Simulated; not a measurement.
# How long does r²SCAN take for Nb2AlB5?

The system is a crystal of composition Nb2AlB5. A run at the r²SCAN level (16 atoms, 10×10×10 k mesh) finished in 1.7 min, on 1 thread of an Intel Xeon 6975P-C (Granite Rapids).

Cell: 16 atoms, space group Cmcm, edges of 15.036, 15.036 and 3.085 Å, angles of 90°, 90° and 167.3°, 9.56 Å³ per atom. Single points with forces and stress, computed with an electronic-structure code. Settings: a 10×10×10 k mesh; no spin polarisation. Each run used 1 thread of an Intel Xeon 6975P-C (Granite Rapids).
- PBE (plane waves to 420 eV with PAW; also bands on a path, DOS, populations and fields on a grid): 3.3 min; no gap, pressure 0.0 GPa, largest force 0.001 eV/Å
- r²SCAN (plane waves to 500 eV with PAW): 1.7 min; no gap, pressure −2.0 GPa, largest force 0.049 eV/Å

No ratio is drawn from the two times, since the runs differ in settings.

The r²SCAN run was launched with `dft run input.yaml --threads 1 --pin off --max-ram 2560MiB --backend cpu --events-out ev --progress --plain --runs-dir out`.

Times are wall-clock times, each measured once on a shared host, where other jobs can slow it. The program was a development build of December 2026, and later builds may differ in speed. The results hold for the settings shown, and need not be converged.
